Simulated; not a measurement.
# How long does r²SCAN take for NiH3?

The system is a crystal of composition NiH3. A run at the r²SCAN level (4 atoms, 18×18×10 k mesh) took 15 s, on 1 thread of an Arm Neoverse V1. Every run below took under a minute.

Cell: 4 atoms, space group P-3m1, edges of 2.709, 2.709 and 3.401 Å, angles of 90°, 90° and 120°, 5.40 Å³ per atom. Single points with forces and stress, computed with an electronic-structure code. Settings: an 18×18×10 k mesh; no spin polarisation. Hardware for each run: 1 thread of an Arm Neoverse V1.
- PBE (plane waves to 420 eV with PAW; also bands on a path, DOS, Bader charges and populations): 48 s; no gap, pressure 0.0 GPa, largest force 0.002 eV/Å
- r²SCAN (plane waves to 500 eV with PAW): 15 s; no gap, pressure −4.6 GPa, largest force 0.160 eV/Å

No ratio is drawn from the two times, since the runs differ in settings.

The r²SCAN run was launched with `dft run input.yaml --threads 1 --pin off --max-ram 2560MiB --backend cpu --events-out ev --progress --plain --runs-dir out`.

Times are wall-clock times, each measured once on a shared host, where other jobs can slow it. The times of the program are those of a development build of December 2026. Results belong to these settings; their convergence is not shown here.
